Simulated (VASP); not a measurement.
# Ca3PdI at 2 levels of theory: results, times and hardware

The system is a crystal of composition Ca3PdI. A relaxation of cell and atoms at the r²SCAN level (5 atoms, 7×7×7 k mesh) needed 24 min in VASP, with 1 MPI rank on an Intel Xeon.

Starting cell: 5 atoms, space group Pm-3m, edges of 5.191 Å, angles of 90°, 27.98 Å³ per atom. Relaxations of cell and atoms, run with VASP 6.6.1. Settings: no spin polarisation.
- PBEsol (plane waves to 500 eV with PAW (Ca_sv, I, Pd); 4×4×4 mesh): 2.2 min with 1 MPI rank on an AMD EPYC (Zen 5); relaxed volume 36.32 Å³/atom, no gap
- r²SCAN (plane waves to 550 eV with PAW (Ca_sv, I, Pd); 7×7×7 mesh): 24 min with 1 MPI rank on an Intel Xeon; relaxed volume 38.32 Å³/atom, no gap

No cost ratio is given, since the runs differ in hardware and settings. The time of r²SCAN includes a first relaxation with PBE, which took 3.0 min.

Each step of the r²SCAN run was launched with `mpirun -np 1 vasp_std > vasp.out`.

Times are wall-clock times, each measured once on a shared host, where other jobs can slow it. Results belong to these settings; their convergence is not shown here.
